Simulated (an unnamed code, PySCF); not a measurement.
C5H12Ge at 4 levels of theory: results, times and hardware

C5H12Ge (SMILES [CH3][GeH]1[CH2]CC[CH2]1) has 18 atoms, and is taken here as neutral and with spin multiplicity 1. A run at the CCSD(T)/def2-SVP level (162 basis functions) finished in 37 s in the unnamed code, on 4 threads of an Intel Xeon Platinum 8259CL (Cascade Lake).

Neighbour distances: Ge–C 1.96 to 1.98 Å, C–C 1.54 Å, Ge–H 1.54 Å, C–H 1.10 to 1.11 Å. Single points, run with the unnamed code. Hardware for each run: 4 threads of an Intel Xeon Platinum 8259CL (Cascade Lake).

Method   Basis                       Energy (hartree)  Correlation energy (hartree)  Wall time  Notes
MP2      def2-TZVPP (371 functions)  −2272.90770       −1.13728                      12 s       14 frozen orbitals
CCSD(T)  def2-SVP (162 functions)    −2272.34134       −1.04749                      37 s       14 frozen orbitals

No cost ratio is given, since the runs differ in settings.

Another geometry was used too. Neighbour distances: Ge–C 1.98 to 1.99 Å, C–C 1.53 Å, Ge–H 1.52 Å, C–H 1.09 Å. TDDFT calculation with polarisability, computed with PySCF 2.14.0 (with in-house routines). Settings: def2-SVPD (234 functions); density fitting; PBE0 (6 singlets and 2 triplets) on 1 thread of an Arm Neoverse V1. Result: lowest singlet excitation 7.13 eV, HOMO–LUMO gap 8.22 eV.

Neighbour distances: Ge–C 1.98 to 1.99 Å, C–C 1.53 Å, Ge–H 1.52 Å, C–H 1.09 Å. Single point, run with the unnamed code. Settings: def2-SVP (162 functions); no search from other starts. r²SCAN-D4 took 2.2 s on 4 threads of an Intel Xeon Platinum 8259CL (Cascade Lake). Result: energy −2274.23258 hartree.

The CCSD(T)/def2-SVP run was launched with:
    dft run input.yaml --threads 4 --pin off --max-ram 7830MiB --events-out events.jsonl --progress --plain --runs-dir runs

Each time is the wall time of a single run on a host shared with other jobs, which makes it rough. The unnamed code was a development build of December 2026, and later builds may differ in speed. Unless noted, its times include a search for a lower state from other starts. Results belong to these settings; their convergence is not shown here.
